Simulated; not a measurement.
What HF and r²SCAN cost for C2H6O2

C2H6O2 (SMILES OC[CH][OH2+]) has 10 atoms, and is taken here with a charge of +1 and with spin multiplicity 2. A run at the r²SCAN-D4/def2-SVP level (86 basis functions) needed 2.1 s, on 2 threads of an Arm Neoverse V1. Every run below took under ten seconds.

Neighbour distances: C–O 1.42 Å, C–C 1.48 Å, O–H 0.96 to 1.04 Å, C–H 1.07 to 1.10 Å. Single points, run with an electronic-structure code. Settings: unrestricted. Hardware for each run: 2 threads of an Arm Neoverse V1.

Method     Basis                    Energy (hartree)  Wall time  Notes
r²SCAN-D4  def2-SVP (86 functions)  −229.60076        2.1 s      no search from other starts
HF         STO-3G (26 functions)    −225.72276        0.18 s

No cost ratio is given, since the runs differ in settings.

The r²SCAN-D4/def2-SVP run was launched with:
    dft run input.yaml --threads 2 --pin off --max-ram 4350MiB --events-out events.jsonl --progress --plain --runs-dir runs

Each time is the wall time of a single run on a host shared with other jobs, which makes it rough. The program was a development build of December 2026, and later builds may differ in speed. Unless noted, its times include a search for a lower state from other starts. The results hold for the settings shown, and need not be converged.
